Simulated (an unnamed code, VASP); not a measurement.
Timings for MgO: PBE, B3LYP and more

The system is a periodic cell of composition MgO. A run at the B3LYP level (32 atoms, 1×1×1 shifted k mesh) took 12 s in the unnamed code, on one NVIDIA H100 GPU and 2 threads of an AMD EPYC 7R13 (Zen 3).

Cell: 32 atoms, space group Fm-3m, edges of 7.369 Å, angles of 109.5°, 9.63 Å³ per atom. Single points with forces, run with the unnamed code. Settings: a 1×1×1 shifted k mesh; no spin polarisation.

Method  Basis                         Gap (eV)  Pressure (GPa)  Wall time  Hardware                                              Notes
LDA     PAW (an earlier set), 420 eV  7.03      −10.0           1.2 s      8 threads, Intel Xeon Platinum 8259CL (Cascade Lake)  also stress
PBEsol  PAW (an earlier set), 420 eV  7.05      −4.1            1.3 s      8 threads, Intel Xeon Platinum 8259CL (Cascade Lake)  also stress
r²SCAN  PAW (an earlier set), 500 eV  8.06      –               2.3 s      8 threads, Intel Xeon Platinum 8259CL (Cascade Lake)
B3LYP   PAW (an earlier set), 420 eV  9.48      –               12 s       1 × NVIDIA H100 + 2 threads, AMD EPYC 7R13 (Zen 3)
HSE06   PAW (an earlier set), 420 eV  9.00      −5.7            19 s       8 threads, Intel Xeon Platinum 8259CL (Cascade Lake)  also stress
PBE0    PAW (an earlier set), 420 eV  9.77      –               13 s       8 threads, Intel Xeon Platinum 8259CL (Cascade Lake)

At the same numerical settings on the same kind of machine, HSE06 took about 16 times as long as LDA. No ratio to LDA is drawn for r²SCAN, B3LYP or PBE0, since the runs differ in hardware or settings. From LDA to B3LYP the gap goes from 7.03 to 9.48 eV.

The cell is the same as above. Single points, run with VASP 6.6.1. Settings: plane waves to 520 eV with PAW (Mg, O); a 1×1×1 shifted k mesh; no spin polarisation.

Method  Gap (eV)  Pressure (GPa)  Notes
PBE     7.13      −0.8            also fields on a grid
r²SCAN  8.03      −6.7
HSE06   8.96      −6.4            PRECFOCK = Fast; also fields on a grid

The gap is 1.83 eV wider with HSE06 than with PBE.

Starting cell: 32 atoms, space group P1, edges of 7.282 Å, angles of 109.5°, 9.29 Å³ per atom. Relaxation of the atoms, computed with the unnamed code. Settings: plane waves to 500 eV with PAW; a 2×2×2 shifted k mesh; no spin polarisation. r²SCAN took 28 s on 8 threads of an AMD EPYC 7R43 (Zen 3). Result: gap 7.12 eV.

The r²SCAN (unnamed code, relaxation) run was launched with:
    dft run input.yaml --threads 8 --pin off --max-ram 16384MiB --backend cpu --events-out ev --progress --plain --runs-dir out

Times are wall-clock times, each measured once on a shared host, where other jobs can slow it. Other jobs may have used the GPU too. The unnamed code was a development build of December 2026, and later builds may differ in speed. Gaps are read on the k mesh, which can miss the band edges. The 1×1×1 mesh is coarse, and a denser one would cost more. The results hold for the settings shown, and need not be converged.
